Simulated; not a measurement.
# C7H8Cl2Pt: results and run times by method

C7H8Cl2Pt has 18 atoms, and is taken here with a charge of +1 and with spin multiplicity 2. A run at the PBE0-D4/def2-TZVP level (379 basis functions) needed 2.1 min, on 4 threads of an Intel Xeon 6975P-C (Granite Rapids). Every run below took under five minutes.

Neighbour distances: Pt–Cl 2.32 Å, Pt–C 2.16 Å, C–C 1.42 to 1.55 Å, C–H 1.10 to 1.11 Å. Single points, run with an electronic-structure code. Settings: def2-TZVP (379 functions); unrestricted; no search from other starts; core potential. Each one ran with 4 threads of an Intel Xeon 6975P-C (Granite Rapids).

| Method | Energy (hartree) | Wall time | Notes |
| --- | --- | --- | --- |
| PBE-D4 | −1310.53024 | 12 s | started from an earlier run |
| r²SCAN-D4 | −1311.02862 | 26 s | started from an earlier run |
| PBE0-D4 | −1310.55771 | 2.1 min |  |

No ratio to PBE-D4 is drawn for r²SCAN-D4 or PBE0-D4, because of different settings or a start from an earlier run.

The PBE0-D4 run was launched with `dft run in.yaml --threads 4 --pin off --events-out ev --progress --plain --max-ram 9574MiB`.

Each time is the wall time of a single run on a shared host, where other jobs can slow it. The times of the program are those of a development build of December 2026. Results belong to these settings; their convergence is not shown here.
